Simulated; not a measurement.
# How long does PBE0 take for C12H18?

C12H18 has 30 atoms, and is taken here with a charge of +1 and with spin multiplicity 2. A run at the PBE0-D4/def2-SVP level (258 basis functions) needed 41 s, on 4 threads of an Arm Neoverse V1. Every run below took under a minute.

Neighbour distances: C–C 1.34 to 1.55 Å, C–H 1.09 to 1.11 Å. Single points, run with an electronic-structure code. Settings: def2-SVP (258 functions); unrestricted; no search from other starts. Hardware for each run: 4 threads of an Arm Neoverse V1.

| Method | Energy (hartree) | Wall time | Notes |
| --- | --- | --- | --- |
| PBE-D4 | −466.86798 | 34 s | started from an earlier run |
| PBE0-D4 | −466.93909 | 41 s |  |
| r²SCAN0-D4 | −467.15378 | 49 s | started from an earlier run |

No ratio to PBE-D4 is drawn for PBE0-D4 or r²SCAN0-D4, because of different settings or a start from an earlier run.

The PBE0-D4 run was launched with `dft run in.yaml --threads 4 --pin off --events-out ev --progress --plain --max-ram 6963MiB`.

Times are wall-clock times, each measured once on a host shared with other jobs, which makes it rough. The program was a development build of December 2026, and later builds may differ in speed. Results belong to these settings; their convergence is not shown here.
